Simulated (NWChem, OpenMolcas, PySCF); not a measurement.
# Timings for SiN2H6: PBE and more

SiN2H6 (SMILES NN[SiH3]) has 9 atoms, and is taken here as neutral and with spin multiplicity 3, which need not be its ground state.

Neighbour distances: Si–N 1.71 Å, N–N 1.41 Å, Si–H 1.49 Å, N–H 1.00 to 1.01 Å. Single points, run with OpenMolcas 26.06. Settings: 6-311+G** (110 functions); unrestricted. Each one ran with 1 thread of an AMD EPYC 7R43 (Zen 3).

| Method | Energy (hartree) | Dipole (D) | Wall time |
| --- | --- | --- | --- |
| PBE | −402.13766 | 1.24 | 3.0 min |
| revPBE | −402.33061 | 1.36 | 2.7 min |
| M06-L | −402.38751 | 2.47 | 3.7 min |
| r²SCAN | −402.32823 | 2.03 | 3.7 min |
| HF | −401.14462 | 3.41 | 44 s |
| B3LYP | −402.44678 | 1.44 | 2.7 min |
| M06-2X | −402.32911 | 1.73 | 3.4 min |
| PBE0 | −402.16385 | 1.69 | 2.5 min |

At the same numerical settings on the same kind of machine, r²SCAN took about 1.2 times as long as PBE, and B3LYP about as long. No ratio to PBE is drawn for PBE0, because of possibly different loads on the hosts.

The geometry is the same as above. Single points, computed with NWChem 7.3.0. Settings: 6-311+G** (110 functions); unrestricted. Each one ran with 1 thread of an AMD EPYC 9R45 (Zen 5).

| Method | Energy (hartree) | Correlation energy (hartree) | Dipole (D) | Notes |
| --- | --- | --- | --- | --- |
| PBE | −402.13766 | – | 1.24 |  |
| HF | −401.14462 | – | 3.41 |  |
| B3LYP | −402.44678 | – | – |  |
| MP2 | −401.59068 | −0.44605 | – | 7 frozen orbitals |

The geometry is the same as above. Single points, computed with PySCF 2.14.0. Settings: 6-311+G** (110 functions); unrestricted. Each run used 1 thread of an Arm Neoverse V2.

| Method | Energy (hartree) | Dipole (D) | Notes |
| --- | --- | --- | --- |
| M06-2X | −402.32910 | 1.73 |  |
| B2PLYP | −402.17141 | – | 7 frozen orbitals |

The MP2 run was launched with `nwchem h6n2si.nw > h6n2si.out`.

Each time is the wall time of a single run on a host shared with other jobs, which makes it rough. Results belong to these settings; their convergence is not shown here.
